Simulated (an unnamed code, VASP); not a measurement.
# Al7SiCN7 at 2 levels of theory: results, times and hardware

The system is a periodic cell of composition Al7SiCN7. A run at the HSE06 level (96 atoms, 1×1×1 shifted k mesh) needed 11 min in VASP, with 4 MPI ranks on an Intel Xeon Platinum 8488C (Sapphire Rapids).

Cell: 96 atoms, space group P1, edges of 9.336, 10.774 and 10.010 Å, angles of 90°, 10.49 Å³ per atom. Single points with forces and stress, run with VASP 6.6.1. Settings: plane waves to 520 eV with PAW (Al, C, N, Si); a 1×1×1 shifted k mesh; no spin polarisation; symmetry off.

| Method | Gap (eV) | Pressure (GPa) | Largest force (eV/Å) | Wall time | Hardware | Notes |
| --- | --- | --- | --- | --- | --- | --- |
| PBEsol | 3.21 | 0.1 | 0.044 | 40 min | 1 MPI rank, Intel Xeon Platinum 8259CL (Cascade Lake) | also fields on a grid |
| HSE06 | 4.44 | −2.1 | 0.113 | 11 min | 4 MPI ranks, Intel Xeon Platinum 8488C (Sapphire Rapids) | PRECFOCK = Fast |

No cost ratio is given, since the runs differ in hardware and settings. From PBEsol to HSE06 the gap goes from 3.21 to 4.44 eV. The time of HSE06 includes a first step with PBE, which took 2.0 min.

The cell is the same as above. Single point with forces, populations and analysis of states, computed with the unnamed code. Settings: plane waves to 420 eV with PAW; a 1×1×1 shifted k mesh; no spin polarisation; symmetry off. HSE06 result: gap 4.43 eV, largest force 0.102 eV/Å.

Each step of the HSE06 (VASP) run was launched with `mpirun -np 4 vasp_std > vasp.out`.

Times are wall-clock times, each measured once on a host shared with other jobs, which makes it rough. Gaps are read on the k mesh, which can miss the band edges. The results hold for the settings shown, and need not be converged.
